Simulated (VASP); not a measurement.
# What PBE and r²SCAN cost for MnCdSe2

The system is a crystal of composition MnCdSe2. A run at the r²SCAN level (4 atoms, 6×6×4 k mesh) needed 8.4 min in VASP, with 1 MPI rank on an AMD EPYC 7R13 (Zen 3). Every run below took under ten minutes.

Cell: 4 atoms, space group P3m1, edges of 4.269, 4.269 and 6.917 Å, angles of 90°, 90° and 120°, 27.30 Å³ per atom. Single points with forces, stress and populations, computed with VASP 6.6.1. Settings: a 6×6×4 k mesh; spin-polarised.
- PBE (plane waves to 500 eV with PAW (Cd, Mn_pv, Se)): 81 s with 1 MPI rank on an Intel Xeon Platinum 8488C (Sapphire Rapids); gap 0.23 eV, pressure 0.9 GPa, largest force 0.151 eV/Å, net moment 5.00 μB
- r²SCAN (plane waves to 550 eV with PAW (Cd, Mn_pv, Se)): 8.4 min with 1 MPI rank on an AMD EPYC 7R13 (Zen 3); gap 0.81 eV, pressure 0.1 GPa, largest force 0.029 eV/Å, net moment 5.00 μB

No cost ratio is given, since the runs differ in hardware and settings. The time of r²SCAN includes a first step with PBE, which took 2.1 min.

Each step of the r²SCAN run was launched with `mpirun -np 1 vasp_std > vasp.out`.

Each time is the wall time of a single run on a host shared with other jobs, which makes it rough. Gaps are read on the k mesh, which can miss the band edges. The results hold for the settings shown, and need not be converged.
